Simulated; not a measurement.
# What PBE and PBE0 cost for BNH4SCl2

BNH4SCl2 has 9 atoms, and is taken here as neutral and with spin multiplicity 1. A geometry optimisation at the PBE0-D4/def2-SVP level (102 basis functions) needed 50 s, on 2 threads of an Arm Neoverse V2. Every run below took under a minute.

Neighbour distances at the start: B–Cl 1.75 to 1.76 Å, B–N 1.47 Å, S–H 1.35 to 1.38 Å, N–H 1.01 Å. No bond of normal length joins BNH2Cl2 and H2S, which come within 2.26 Å. Geometry optimisation, computed with an electronic-structure code. Settings: def2-SVP (102 functions). PBE0-D4 took 50 s on 2 threads of an Arm Neoverse V2. Result: energy −1399.73039 hartree, dipole 3.29 D.

Neighbour distances at the start: B–Cl 1.79 to 1.84 Å, B–N 1.39 Å, S–H 1.37 to 1.39 Å, N–H 1.02 Å. No bond of normal length joins BNH2Cl2 and H2S, which come within 2.57 Å. Geometry optimisation, computed with an electronic-structure code. Settings: cc-pVDZ (102 functions). PBE took 31 s on 2 threads of an Arm Neoverse V2. Result: energy −1400.08558 hartree, dipole 2.99 D.

The PBE0-D4/def2-SVP run was launched with `dft run input.yaml --threads 2 --pin off --max-ram 3072MiB --backend cpu --events-out ev --progress --plain --runs-dir out`.

Each time is the wall time of a single run on a host shared with other jobs, which makes it rough. The times of the program are those of a development build of December 2026. Unless noted, its times include a search for a lower state from other starts. Results belong to these settings; their convergence is not shown here.
